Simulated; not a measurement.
GeSi3H10 at 2 levels of theory: results, times and hardware

GeSi3H10 has 14 atoms, and is taken here with a charge of +1 and with spin multiplicity 2. A run at the PBE0-DH/def2-mTZVPP level (167 basis functions) needed 16 s, on 8 threads of an Arm Neoverse V1. Every run below took under a minute.

Neighbour distances: Ge–Si 2.38 Å, Si–Si 2.34 Å, Ge–H 1.54 Å, Si–H 1.49 Å. Single point with forces, run with an electronic-structure code. Settings: def2-SVPD (190 functions); restricted open-shell. RPBE took 13 s on 8 threads of an Arm Neoverse V1. Result: energy −2950.42935 hartree.

Another geometry was used too. Neighbour distances: Ge–Si 2.32 Å, Si–Si 2.33 Å, Ge–H 1.48 to 1.53 Å, Si–H 1.45 to 1.60 Å. The geometry need not be a minimum. Single point with forces, run with an electronic-structure code. Settings: def2-mTZVPP (167 functions); unrestricted. PBE0-DH (24 frozen orbitals) took 16 s on 8 threads of an Arm Neoverse V1. Result: energy −2950.31103 hartree.

The PBE0-DH/def2-mTZVPP run was launched with:
    dft run in.yaml --threads 8 --pin off --events-out ev --progress --plain --max-ram 18278MiB

Times are wall-clock times, each measured once on a host shared with other jobs, which makes it rough. The times of the program are those of a development build of December 2026. Unless noted, its times include a search for a lower state from other starts. Results belong to these settings; their convergence is not shown here.
